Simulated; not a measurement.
# How long does CCSD(T) take for TaO?

TaO has 2 atoms, and is taken here as neutral and with spin multiplicity 6, which need not be its ground state. A run at the CCSD(T)/def2-QZVPP level (138 basis functions) finished in 35 s, on one NVIDIA H100 GPU and 2 threads of an AMD EPYC 7R13 (Zen 3). Every run below took under a minute.

Neighbour distances: Ta–O 1.70 Å. Single points, computed with an electronic-structure code. Settings: core potential.

| Method | Basis | Energy (hartree) | Correlation energy (hartree) | Wall time | Hardware | Notes |
| --- | --- | --- | --- | --- | --- | --- |
| PBE | def2-SVP (46 functions) | −131.86687 | – | 7.5 s | 1 thread, AMD EPYC 9R45 (Zen 5) | unrestricted |
| r²SCAN | def2-SVP (46 functions) | −131.91433 | – | 17 s | 1 thread, AMD EPYC 9R45 (Zen 5) | unrestricted |
| HF | def2-SVP (46 functions) | −131.01922 | – | 0.84 s | 1 thread, AMD EPYC 9R45 (Zen 5) | unrestricted |
| B3LYP | def2-SVP (46 functions) | −131.92864 | – | 3.5 s | 1 thread, AMD EPYC 9R45 (Zen 5) | unrestricted |
| PBE0 | def2-SVP (46 functions) | −131.82789 | – | 2.7 s | 1 thread, AMD EPYC 9R45 (Zen 5) | unrestricted |
| ωB97M-V | def2-SVP (46 functions) | −131.79994 | – | 14 s | 1 thread, AMD EPYC 9R45 (Zen 5) | unrestricted |
| B2PLYP | def2-SVP (46 functions) | −131.65155 | – | 4.5 s | 1 thread, AMD EPYC 9R45 (Zen 5) | 5 frozen orbitals; unrestricted |
| MP2 | def2-SVP (46 functions) | −131.20389 | −0.20215 | 0.36 s | 1 thread, AMD EPYC 9R45 (Zen 5) | 5 frozen orbitals; restricted open-shell; no search from other starts |
| RPA@PBE | def2-SVP (46 functions) | −131.35808 | −0.36422 | 8.0 s | 1 thread, AMD EPYC 9R45 (Zen 5) | 5 frozen orbitals; unrestricted |
| CCSD(T) | def2-SVP (46 functions) | −131.23913 | −0.21991 | 8.5 s | 1 thread, AMD EPYC 9R45 (Zen 5) | 5 frozen orbitals; unrestricted |
| CCSD(T) | def2-QZVPP (138 functions) | −131.44634 | −0.30260 | 35 s | 1 × NVIDIA H100 + 2 threads, AMD EPYC 7R13 (Zen 3) | 5 frozen orbitals; unrestricted |
| CCSDT(Q) | def2-SVP (46 functions) | −131.24377 | −0.22454 | 59 s | 1 thread, AMD EPYC 9R45 (Zen 5) | 5 frozen orbitals; unrestricted |

No ratio to PBE/def2-SVP is drawn for the higher levels, because of different hardware or settings or searches for a lower state. CCSDT(Q)/def2-SVP lies 4.64 millihartree below CCSD(T)/def2-SVP.

The CCSD(T)/def2-QZVPP run was launched with `dft run in.yaml --threads 2 --pin off --events-out ev --progress --plain --max-ram 24576MiB --backend cuda --devices 0, --max-vram 18GiB`.

Times are wall-clock times, each measured once on a shared host, where other jobs can slow it. Other jobs may have used the GPU too. The program was a development build of December 2026, and later builds may differ in speed. Unless noted, its times include a search for a lower state from other starts. Results belong to these settings; their convergence is not shown here.
